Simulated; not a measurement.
# Timings for MoN2H4SO: r²SCAN, CCSD(T) and more

MoN2H4SO has 9 atoms, and is taken here as neutral and with spin multiplicity 3, which need not be its ground state. A run at the CCSD(T)/def2-SVP level (111 basis functions) finished in 1.8 min, on 2 threads of an Arm Neoverse V1. Every run below took under five minutes.

Neighbour distances include: Mo–S 2.31 Å, Mo–O 1.91 Å, Mo–N 1.92 Å, S–O 1.71 Å. Single points, computed with an electronic-structure code. Settings: unrestricted; core potential. Each one ran with 2 threads of an Arm Neoverse V1.

| Method | Basis | Energy (hartree) | Correlation energy (hartree) | Wall time | Notes |
| --- | --- | --- | --- | --- | --- |
| MP2 | def2-TZVPP (247 functions) | −652.62343 | −1.33808 | 30 s | 8 frozen orbitals |
| CCSD(T) | def2-SVP (111 functions) | −651.92873 | −1.04996 | 1.8 min | 8 frozen orbitals |

No cost ratio is given, since the runs differ in settings.

Another geometry was used too. Neighbour distances include: Mo–S 2.32 Å, Mo–O 1.89 Å, Mo–N 1.90 Å, S–O 1.63 Å. Single point, run with an electronic-structure code. Settings: def2-SVP (111 functions); unrestricted; no search from other starts; core potential. r²SCAN-D4 took 6.3 s on 2 threads of an Arm Neoverse V1. Result: energy −653.20234 hartree.

The CCSD(T)/def2-SVP run was launched with `dft run input.yaml --threads 2 --pin off --max-ram 5220MiB --events-out events.jsonl --progress --plain --runs-dir runs`.

Each time is the wall time of a single run on a shared host, where other jobs can slow it. The program was a development build of December 2026, and later builds may differ in speed. Unless noted, its times include a search for a lower state from other starts. Results belong to these settings; their convergence is not shown here.
